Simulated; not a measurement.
# The cost of calculations on BeCl2

BeCl2 has 3 atoms, and is taken here as neutral and with spin multiplicity 1. A run at the B2PLYP/def2-TZVP level (93 basis functions) took 0.90 s, on 4 threads of an Arm Neoverse V1, building on an earlier run. Every run below took under ten seconds.

Neighbour distances: Be–Cl 1.82 Å. No bond of normal length joins BeCl and Cl, which come within 2.63 Å. Single points, computed with an electronic-structure code. Settings: def2-TZVP (93 functions); no search from other starts; started from an earlier run. Each run used 4 threads of an Arm Neoverse V1.
- PBE-D4 (also forces): 0.60 s; energy −934.71050 hartree, HOMO–LUMO gap 0.48 eV, dipole 7.33 D
- r²SCAN-D4: 1.2 s; energy −935.03578 hartree, HOMO–LUMO gap 0.64 eV
- PBE0-D4: 0.60 s; energy −934.76698 hartree, HOMO–LUMO gap 1.71 eV
- ωB97M-V: 1.6 s; energy −935.02594 hartree, HOMO–LUMO gap 4.33 eV
- B2PLYP (10 frozen orbitals): 0.90 s; energy −934.83806 hartree

No ratio to PBE-D4 is drawn for the higher levels, since the runs differ in settings.

The B2PLYP run was launched with `dft run in.yaml --threads 4 --pin off --events-out ev --progress --plain --max-ram 3916MiB`.

Times are wall-clock times, each measured once on a shared host, where other jobs can slow it. The times of the program are those of a development build of December 2026. Results belong to these settings; their convergence is not shown here.
